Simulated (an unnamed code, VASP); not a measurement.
# Si18N23 at 6 levels of theory: results, times and hardware

The system is a supercell of composition Si18N23 with a charge of +3 per cell. A run at the HSE06 level (41 atoms, 1×1×1 shifted k mesh) finished in 39 s in the unnamed code, on one NVIDIA H100 GPU and 2 threads of an AMD EPYC 7R13 (Zen 3).

Cell: 41 atoms, edges of 7.625, 7.625 and 8.731 Å, angles of 90°, 90° and 120°, 10.72 Å³ per atom. Single points with forces, populations and analysis of states, computed with the unnamed code. Settings: a 1×1×1 shifted k mesh; no spin polarisation; symmetry off. Hardware for each run: one NVIDIA H100 GPU and 2 threads of an AMD EPYC 7R13 (Zen 3).

| Method | Basis | Gap (eV) | Largest force (eV/Å) | Wall time |
| --- | --- | --- | --- | --- |
| LDA | PAW, 420 eV | 1.56 | 0.153 | 17 s |
| PBE | PAW, 420 eV | 1.64 | 0.071 | 14 s |
| r²SCAN | PAW, 500 eV | 1.94 | 0.264 | 14 s |
| HSE06 | PAW, 420 eV | 2.85 | 0.356 | 39 s |
| PBE0 | PAW, 420 eV | 3.61 | 0.357 | 37 s |

No ratio to PBE is drawn for r²SCAN, HSE06 or PBE0, because of different settings or a GPU on a shared host. From PBE to HSE06 the gap goes from 1.64 to 2.85 eV.

Starting cell: 41 atoms, edges of 7.625, 7.625 and 8.731 Å, angles of 90°, 90° and 120°, 10.72 Å³ per atom. Its atoms' positions may differ from those above. Relaxation of the atoms, computed with the unnamed code. Further output: populations, fields on a grid and analysis of states. Settings: plane waves to 420 eV with PAW; a 1×1×1 shifted k mesh; no spin polarisation; symmetry off. HSE06 took 35 s on one NVIDIA H100 GPU and 1 thread of an AMD EPYC 7R13 (Zen 3). Result: gap 4.04 eV.

A busy host probably lengthened the run of HSE06.

Cell: 41 atoms, edges of 7.625, 7.625 and 8.731 Å, angles of 90°, 90° and 120°, 10.72 Å³ per atom. Its atoms' positions may differ from those above. Single points with forces and stress, run with VASP 6.6.1. Settings: no spin polarisation.

| Method | Basis | k mesh | Largest force (eV/Å) | Hardware | Notes |
| --- | --- | --- | --- | --- | --- |
| PBEsol | PAW (N, Si), 520 eV | 1×1×1 | 0.509 | 1 MPI rank, AMD EPYC (Zen 5) |  |
| r²SCAN | PAW (N, Si), 580 eV | 1×1×1 shifted | 0.382 | 1 MPI rank, Intel Xeon Platinum 8259CL (Cascade Lake) | symmetry off |
| HSE06 | PAW (N, Si), 520 eV | 1×1×1 | 0.602 | 1 MPI rank, AMD EPYC (Zen 5) | PRECFOCK = Fast |

The HSE06 (unnamed code, single point) run was launched with `dft run in.yaml --threads 2 --pin off --max-ram 30400MiB --runs-dir r --events-out ev --progress --plain --backend cuda --devices 0, --max-vram 18GiB`.

Each time is the wall time of a single run on a shared host, where other jobs can slow it. Other jobs may have used the GPU too. The unnamed code was a development build of December 2026, and later builds may differ in speed. Gaps lie between the cell's highest filled and lowest empty level on the k mesh. The 1×1×1 mesh is coarse, and a denser one would cost more. The results hold for the settings shown, and need not be converged.
